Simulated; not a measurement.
# How long does r²SCAN take for AlSi3HCl?

AlSi3HCl has 6 atoms, and is taken here as neutral and with spin multiplicity 2. A run at the r²SCAN-D4/def2-SVP level (95 basis functions) finished in 5.4 s, on 2 threads of an Arm Neoverse V2. Every run below took under ten seconds.

Neighbour distances: Al–Cl 2.07 Å, Si–Si 2.27 Å, Al–Si 2.40 to 2.72 Å, Si–H 1.50 Å. Single points, run with an electronic-structure code. Settings: unrestricted. Each run used 2 threads of an Arm Neoverse V2.

| Method | Basis | Energy (hartree) | Wall time | Notes |
| --- | --- | --- | --- | --- |
| r²SCAN-D4 | def2-SVP (95 functions) | −1571.07950 | 5.4 s | no search from other starts |
| HF | STO-3G (46 functions) | −1550.91467 | 3.9 s |  |

No ratio is drawn from the two times, since the runs differ in settings. ⟨S²⟩ of the unrestricted determinant reaches 1.53, against 0.75 for a pure spin state.

The r²SCAN-D4/def2-SVP run was launched with `dft run input.yaml --threads 2 --pin off --max-ram 4350MiB --events-out events.jsonl --progress --plain --runs-dir runs`.

Each time is the wall time of a single run on a shared host, where other jobs can slow it. The times of the program are those of a development build of December 2026. Unless noted, its times include a search for a lower state from other starts. Results belong to these settings; their convergence is not shown here.
